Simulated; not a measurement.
# What PBE and HSE06 cost for Si30O

The system is a supercell of composition Si30O with a charge of +2 per cell. A run at the HSE06 level (31 atoms, 1×1×1 shifted k mesh) took 12 s, on 8 threads of an Intel Xeon Platinum 8488C (Sapphire Rapids), building on an earlier run. Every run below took under a minute.

Cell: 31 atoms, edges of 9.474 Å, angles of 109.5°, 21.12 Å³ per atom. Single points with forces, computed with an electronic-structure code. Settings: a 1×1×1 shifted k mesh; no spin polarisation. Hardware for each run: 8 threads of an Intel Xeon Platinum 8488C (Sapphire Rapids).

| Method | Basis | Gap (eV) | Largest force (eV/Å) | Wall time | Notes |
| --- | --- | --- | --- | --- | --- |
| PBE | PAW (an earlier set), 550 eV | 0.79 | 0.026 | 2.3 s |  |
| r²SCAN | PAW (an earlier set), 500 eV | 0.99 | 0.124 | 3.3 s |  |
| HSE06 | PAW (an earlier set), 420 eV | 1.45 | 0.206 | 12 s | started from an earlier run; also populations and analysis of states |

No ratio to PBE is drawn for r²SCAN or HSE06, since the runs differ in settings. At one k point in this cell, the results of HSE06 may be off.

The HSE06 run was launched with `dft run input.yaml --threads 8 --pin off --max-ram 18841MiB --backend cpu --events-out ev --progress --plain --runs-dir out`.

Each time is the wall time of a single run on a shared host, where other jobs can slow it. The times of the program are those of a development build of December 2026. Gaps lie between the cell's highest filled and lowest empty level on the k mesh. The 1×1×1 mesh is coarse, and a denser one would cost more. Results belong to these settings; their convergence is not shown here.
